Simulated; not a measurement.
# C8Nb: results and run times by method

C8Nb has 9 atoms, and is taken here with a charge of +1 and with spin multiplicity 1. A run at the CCSD(T)/def2-SVP level (143 basis functions) finished in 2.2 min, on 4 threads of an Intel Xeon at 2.6 GHz, building on an earlier run. Every run below took under five minutes.

Neighbour distances: Nb–C 1.87 Å, C–C 1.28 to 1.32 Å. Single points, run with an electronic-structure code. Settings: no search from other starts; core potential; started from an earlier run. Hardware for each run: 4 threads of an Intel Xeon at 2.6 GHz.

| Method | Basis | Energy (hartree) | Correlation energy (hartree) | HOMO–LUMO gap (eV) | Wall time | Notes |
| --- | --- | --- | --- | --- | --- | --- |
| PBE-D4 | def2-TZVP (288 functions) | −360.89651 | – | – | 38 s | also forces |
| revPBE-D4 | def2-TZVP (288 functions) | −361.26416 | – | – | 16 s |  |
| r²SCAN-D4 | def2-TZVP (288 functions) | −361.07882 | – | 0.12 | 45 s |  |
| LC-ωPBE | def2-TZVP (288 functions) | −360.86615 | – | 5.89 | 32 s |  |
| PBE0-D4 | def2-TZVP (288 functions) | −360.82739 | – | 1.76 | 33 s |  |
| ωB97X-V | def2-TZVP (288 functions) | −361.02268 | – | 5.66 | 50 s |  |
| MP2 | def2-TZVP (288 functions) | −360.18448 | −1.48740 | – | 2.0 min | 8 frozen orbitals |
| CCSD(T) | def2-SVP (143 functions) | −359.66670 | −1.32423 | – | 2.2 min | 8 frozen orbitals |

No ratio to PBE-D4/def2-TZVP is drawn for the higher levels, since the runs differ in settings.

The CCSD(T)/def2-SVP run was launched with `dft run in.yaml --threads 4 --pin off --events-out ev --progress --plain --max-ram 4787MiB`.

Times are wall-clock times, each measured once on a host shared with other jobs, which makes it rough. The times of the program are those of a development build of December 2026. The results hold for the settings shown, and need not be converged.
